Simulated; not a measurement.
# Timings for NbO2Cl2: PBE, CCSD(T) and more

NbO2Cl2 has 5 atoms, and is taken here as neutral and with spin multiplicity 2. A run at the CCSD(T)/def2-SVPD level (134 basis functions) finished in 1.9 min, on 4 threads of an Arm Neoverse V1, building on an earlier run.

Neighbour distances: Nb–Cl 2.41 Å, Nb–O 1.73 Å. Single points, computed with an electronic-structure code. Settings: unrestricted; no search from other starts; core potential; started from an earlier run. Each one ran with 4 threads of an Arm Neoverse V1.

| Method | Basis | Energy (hartree) | Correlation energy (hartree) | Wall time | Notes |
| --- | --- | --- | --- | --- | --- |
| PBE-D4 | def2-TZVPD (212 functions) | −1127.61582 | – | 11 s |  |
| r²SCAN-D4 | def2-TZVPD (212 functions) | −1128.00751 | – | 13 s |  |
| PBE0-D4 | def2-TZVPD (212 functions) | −1127.61617 | – | 8.5 s |  |
| CCSD(T) | def2-SVPD (134 functions) | −1125.88522 | −1.04060 | 1.9 min | 12 frozen orbitals |

No ratio to PBE-D4/def2-TZVPD is drawn for r²SCAN-D4/def2-TZVPD, PBE0-D4/def2-TZVPD or CCSD(T)/def2-SVPD, because of different settings or a start from an earlier run. ⟨S²⟩ of the unrestricted determinant reaches 1.09, against 0.75 for a pure spin state.

The CCSD(T)/def2-SVPD run was launched with `dft run in.yaml --threads 4 --pin off --events-out ev --progress --plain --max-ram 3916MiB`.

Each time is the wall time of a single run on a host shared with other jobs, which makes it rough. The program was a development build of December 2026, and later builds may differ in speed. Results belong to these settings; their convergence is not shown here.
